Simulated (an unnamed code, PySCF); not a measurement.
# How long does PBE0 take for C4H3BrS?

C4H3BrS (SMILES Br[C]1C=C[S+]=C1) has 9 atoms, and is taken here with a charge of +1 and with spin multiplicity 2. A run at the PBE0/cc-pVTZ level (239 basis functions) took 13 s in the unnamed code, on 4 threads of an Arm Neoverse V1.

Neighbour distances: C–Br 1.82 Å, C–S 1.67 to 1.76 Å, C–C 1.37 to 1.43 Å, C–H 1.09 Å. Single point, run with PySCF 2.14.0 (with in-house routines). Settings: ma-def2-TZVP (251 functions); unrestricted; density fitting; continuum solvent, N,N-dimethylformamide; ωB97X-D3(BJ). Result: energy −3126.39466 hartree.

Another geometry was used too. Neighbour distances: C–Br 1.82 Å, C–S 1.63 to 1.81 Å, C–C 1.34 to 1.41 Å, C–H 0.96 to 1.07 Å. The geometry need not be a minimum. Single point with forces, computed with the unnamed code. Settings: cc-pVTZ (239 functions); unrestricted. PBE0 took 13 s on 4 threads of an Arm Neoverse V1. Result: energy −3125.69275 hartree.

The PBE0/cc-pVTZ run was launched with `dft run in.yaml --threads 4 --pin off --events-out ev --progress --plain --max-ram 10444MiB`.

Times are wall-clock times, each measured once on a host shared with other jobs, which makes it rough. The times of the unnamed code are those of a development build of December 2026. Unless noted, its times include a search for a lower state from other starts. Results belong to these settings; their convergence is not shown here.
